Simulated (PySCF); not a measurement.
# C4H13FS3Si3 at 2 levels of theory: results, times and hardware

C4H13FS3Si3 (SMILES C[Si]1(C)S[SiH](F)S[Si](C)(C)S1) has 24 atoms, and is taken here as neutral and with spin multiplicity 1. A run at the PBE0/def2-SVP level (243 basis functions) finished in 25 s in PySCF, on 1 thread of an Intel Xeon 6975P-C (Granite Rapids).

Neighbour distances include: Si–S 2.13 to 2.19 Å, Si–F 1.60 Å, Si–C 1.89 to 1.90 Å, Si–H 1.44 Å. Single point, computed with PySCF 2.14.0 (with in-house routines). Settings: def2-SVP (243 functions); density fitting; continuum solvent, dimethylsulfoxide. PBE0 took 25 s on 1 thread of an Intel Xeon 6975P-C (Granite Rapids). Result: energy −2321.55932 hartree, HOMO–LUMO gap 7.13 eV, dipole 4.50 D.

The geometry is the same as above. NMR calculation, computed with PySCF 2.14.0 (with in-house routines). Settings: pcSseg-1 (294 functions); density fitting; continuum solvent, acetone. revPBE took 68 s on 1 thread of an Intel Xeon 6975P-C (Granite Rapids). Result: mean C shielding 172.9 ppm, mean H shielding 30.50 ppm, HOMO–LUMO gap 5.01 eV.

Each time is the wall time of a single run on a shared host, where other jobs can slow it. The results hold for the settings shown, and need not be converged.
